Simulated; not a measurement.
# The cost of calculations on Ag7Se

Ag7Se has 8 atoms, and is taken here with a charge of +1 and with spin multiplicity 1. A run at the RPA@PBE/def2-TZVP level (328 basis functions) finished in 68 s, on 4 threads of an Arm Neoverse V1, building on an earlier run. Every run below took under five minutes.

Neighbour distances: Ag–Ag 2.72 to 3.08 Å, Ag–Se 2.51 to 2.60 Å. Single points, run with an electronic-structure code. Settings: def2-TZVP (328 functions); no search from other starts; core potential; started from an earlier run. Hardware for each run: 4 threads of an Arm Neoverse V1.
- LDA: 8.0 s; energy −3425.39626 hartree, HOMO–LUMO gap 0.82 eV
- PBE-D4 (also forces): 18 s; energy −3430.31252 hartree, HOMO–LUMO gap 0.82 eV
- r²SCAN-D4: 37 s; energy −3430.90323 hartree, HOMO–LUMO gap 0.92 eV
- LC-ωPBE: 21 s; energy −3430.29775 hartree, HOMO–LUMO gap 5.38 eV
- PBE0-D4: 42 s; energy −3430.23492 hartree, HOMO–LUMO gap 2.00 eV
- RPA@PBE (9 frozen orbitals): 68 s; energy −3427.27728 hartree, correlation energy −4.84872 hartree

No ratio to PBE-D4 is drawn for the higher levels, since the runs differ in settings.

The RPA@PBE run was launched with `dft run in.yaml --threads 4 --pin off --events-out ev --progress --plain --max-ram 4787MiB`.

Times are wall-clock times, each measured once on a shared host, where other jobs can slow it. The program was a development build of December 2026, and later builds may differ in speed. Results belong to these settings; their convergence is not shown here.
